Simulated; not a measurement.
# What PBE and RPA@PBE cost for B2

B2 has 2 atoms, and is taken here with a charge of −1 and with spin multiplicity 6, which need not be its ground state. A run at the RPA@PBE/aug-cc-pVTZ level (92 basis functions) took 65 s, on one NVIDIA H100 GPU and 2 threads of an AMD EPYC 7R13 (Zen 3).

Neighbour distances: B–B 1.62 Å. Single points, computed with an electronic-structure code. Settings: aug-cc-pVTZ (92 functions); unrestricted.

| Method | Energy (hartree) | Correlation energy (hartree) | Wall time | Hardware | Notes |
| --- | --- | --- | --- | --- | --- |
| PBE | −49.32524 | – | 34 s | 1 × NVIDIA H100 + 2 threads, AMD EPYC 7R13 (Zen 3) |  |
| r²SCAN | −49.38263 | – | 23 s | 1 × NVIDIA H100 + 2 threads, AMD EPYC 7R13 (Zen 3) |  |
| HF | −49.12889 | – | 1.6 s | 1 thread, AMD EPYC 7R13 (Zen 3) |  |
| B3LYP | −49.40232 | – | 56 s | 1 × NVIDIA H100 + 2 threads, AMD EPYC 7R13 (Zen 3) |  |
| PBE0 | −49.33210 | – | 36 s | 1 × NVIDIA H100 + 2 threads, AMD EPYC 7R13 (Zen 3) |  |
| ωB97M-V | −49.36088 | – | 2.3 min | 1 × NVIDIA H100 + 2 threads, AMD EPYC 7R13 (Zen 3) |  |
| B2PLYP | −49.33687 | – | 65 s | 1 × NVIDIA H100 + 2 threads, AMD EPYC 7R13 (Zen 3) | 2 frozen orbitals |
| RPA@PBE | −49.36672 | −0.25526 | 65 s | 1 × NVIDIA H100 + 2 threads, AMD EPYC 7R13 (Zen 3) | 2 frozen orbitals |

No ratio to PBE is drawn for the higher levels, because of searches for a lower state. The highest filled level lies above zero in at least one run, where the extra charge is then held only by the finite basis.

The RPA@PBE run was launched with `dft run in.yaml --threads 2 --pin off --events-out ev --progress --plain --max-ram 24576MiB --backend cuda --devices 0, --max-vram 18GiB`.

Each time is the wall time of a single run on a shared host, where other jobs can slow it. Other jobs may have used the GPU too. The times of the program are those of a development build of December 2026. Unless noted, its times include a search for a lower state from other starts. Results belong to these settings; their convergence is not shown here.
